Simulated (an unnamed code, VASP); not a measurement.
# Ti2ZnO4: LDA and r²SCAN

The system is a crystal of composition Ti2ZnO4. A relaxation of cell and atoms at the r²SCAN level (14 atoms, 5×5×5 k mesh) finished in 2.0 min in the unnamed code, on 2 threads of an Arm Neoverse V1, building on an earlier run.

Starting cell: 14 atoms, space group Fd-3m, edges of 6.019 Å, angles of 60°, 11.01 Å³ per atom. Relaxation of cell and atoms, run with the unnamed code. Further output: DOS, Bader charges, populations and fields on a grid. Settings: plane waves to 500 eV with PAW; a 5×5×5 k mesh; no spin polarisation; started from an earlier run. r²SCAN took 2.0 min on 2 threads of an Arm Neoverse V1. Result: relaxed volume 10.74 Å³/atom, no gap.

Another cell: 14 atoms, space group Fd-3m, edges of 6.164 Å, angles of 60°, 11.83 Å³ per atom. Single point, computed with VASP 6.6.1. Settings: plane waves to 600 eV with PAW (O, Ti_sv, Zn); a 5×5×5 k mesh; no spin polarisation. LDA result: no gap, pressure −24.5 GPa.

The r²SCAN run was launched with `dft run input.yaml --threads 2 --pin off --max-ram 3584MiB --backend cpu --events-out ev --progress --plain --runs-dir out`.

Times are wall-clock times, each measured once on a host shared with other jobs, which makes it rough. The unnamed code was a development build of December 2026, and later builds may differ in speed. Results belong to these settings; their convergence is not shown here.
